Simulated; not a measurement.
# BAs at 11 levels of theory: results, times and hardware

BAs has 2 atoms, and is taken here with a charge of −1 and with spin multiplicity 2. A run at the CCSDT(Q)/aug-cc-pVDZ level (59 basis functions) finished in 2.6 min, on 1 thread of an AMD EPYC. Every run below took under five minutes.

Neighbour distances: B–As 1.80 Å. Single points, run with an electronic-structure code. Each one ran with 1 thread of an AMD EPYC.

| Method | Basis | Energy (hartree) | Correlation energy (hartree) | Wall time | Notes |
| --- | --- | --- | --- | --- | --- |
| PBE | aug-cc-pVDZ (59 functions) | −2260.27085 | – | 4.0 s | unrestricted |
| r²SCAN | aug-cc-pVDZ (59 functions) | −2260.62020 | – | 11 s | unrestricted |
| HF | aug-cc-pVDZ (59 functions) | −2258.79879 | – | 9.5 s | unrestricted |
| B3LYP | aug-cc-pVDZ (59 functions) | −2260.68902 | – | 4.2 s | unrestricted |
| PBE0 | aug-cc-pVDZ (59 functions) | −2260.33503 | – | 4.3 s | unrestricted |
| ωB97M-V | aug-cc-pVDZ (59 functions) | −2260.50503 | – | 14 s | unrestricted |
| PBE-QIDH | aug-cc-pVDZ (59 functions) | −2259.94390 | – | 6.5 s | 15 frozen orbitals; unrestricted |
| RPA@PBE | aug-cc-pVDZ (59 functions) | −2259.08650 | −0.31812 | 7.5 s | 15 frozen orbitals; unrestricted |
| FIC-NEVPT4(SD)(5,5) | 6-31G (38 functions) | −2258.57903 | – | 3.3 s | frozen core; restricted open-shell |
| CCSD(T) | aug-cc-pVDZ (59 functions) | −2259.00466 | −0.20587 | 65 s | 15 frozen orbitals; unrestricted |
| CCSDT(Q) | aug-cc-pVDZ (59 functions) | −2259.00912 | −0.21033 | 2.6 min | 15 frozen orbitals; unrestricted |

No ratio to PBE/aug-cc-pVDZ is drawn for the higher levels, because of different settings or searches for a lower state. The highest filled level lies above zero in at least one run, where the extra charge is then held only by the finite basis. ⟨S²⟩ of the unrestricted determinant reaches 1.30, against 0.75 for a pure spin state. CCSDT(Q)/aug-cc-pVDZ lies 4.46 millihartree below CCSD(T)/aug-cc-pVDZ. The T1 diagnostic reaches 0.096, so coupled cluster is less dependable here than usual.

The CCSDT(Q)/aug-cc-pVDZ run was launched with `dft run in.yaml --threads 1 --pin off --events-out ev --progress --plain --max-ram 2393MiB`.

Each time is the wall time of a single run on a shared host, where other jobs can slow it. The times of the program are those of a development build of December 2026. Unless noted, its times include a search for a lower state from other starts. Results belong to these settings; their convergence is not shown here.
